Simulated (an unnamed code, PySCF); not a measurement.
# C2H6FNSi at 10 levels of theory: results, times and hardware

C2H6FNSi (SMILES C=C(F)[SiH2]N) has 11 atoms, and is taken here as neutral and with spin multiplicity 1. A run at the CCSD(T)/def2-TZVPP level (250 basis functions) finished in 2.1 min in the unnamed code, on 4 threads of an Arm Neoverse V1.

Neighbour distances include: Si–N 1.71 Å, Si–C 1.88 Å, C–F 1.36 Å, C–C 1.32 Å. Single points, computed with the unnamed code. Each one ran with 4 threads of an Arm Neoverse V1.

| Method | Basis | Energy (hartree) | Correlation energy (hartree) | HOMO–LUMO gap (eV) | Dipole (D) | Wall time | Notes |
| --- | --- | --- | --- | --- | --- | --- | --- |
| PBE-D4 | def2-TZVPP (250 functions) | −523.60608 | – | 4.80 | 1.21 | 2.7 s | also forces |
| r²SCAN-D4 | def2-TZVPP (250 functions) | −523.87392 | – | 5.31 | 1.24 | 3.9 s | also forces |
| PBE0-D4 | def2-TZVPP (250 functions) | −523.64535 | – | 7.11 | – | 2.4 s |  |
| ωB97M-V | def2-TZVPP (250 functions) | −523.91312 | – | 11.34 | 1.24 | 9.5 s | also forces |
| ωB97X-V | def2-TZVPP (250 functions) | −523.89897 | – | 11.66 | – | 6.5 s |  |
| B2PLYP | def2-TZVPP (250 functions) | −523.73074 | – | – | – | 4.7 s | 9 frozen orbitals |
| MP2 | def2-QZVPP (478 functions) | −523.15776 | −0.97349 | – | – | 19 s | 9 frozen orbitals |
| CCSD(T) | def2-TZVPP (250 functions) | −523.14329 | −0.97899 | – | – | 2.1 min | 9 frozen orbitals |

At the same numerical settings on the same kind of machine, r²SCAN-D4/def2-TZVPP took about 1.4 times as long as PBE-D4/def2-TZVPP, and ωB97M-V/def2-TZVPP about 3.5 times. No ratio to PBE-D4/def2-TZVPP is drawn for the other higher levels, since the runs differ in settings.

Another geometry was used too. Neighbour distances include: Si–N 1.73 Å, Si–C 1.89 Å, C–F 1.35 Å, C–C 1.33 Å. NMR calculations, run with PySCF 2.14.0 (with in-house routines). Settings: pcSseg-2 (271 functions); density fitting. Each run used 1 thread of an Intel Xeon Platinum 8488C (Sapphire Rapids).

| Method | Mean C shielding (ppm) | Mean H shielding (ppm) | HOMO–LUMO gap (eV) |
| --- | --- | --- | --- |
| PBE | 29.9 | 27.55 | 4.98 |
| B3LYP | 27.8 | 27.82 | 6.74 |

The CCSD(T)/def2-TZVPP run was launched with `dft run in.yaml --threads 4 --pin off --events-out ev --progress --plain --max-ram 10444MiB`.

Times are wall-clock times, each measured once on a shared host, where other jobs can slow it. The times of the unnamed code are those of a development build of December 2026. Unless noted, its times include a search for a lower state from other starts. Results belong to these settings; their convergence is not shown here.
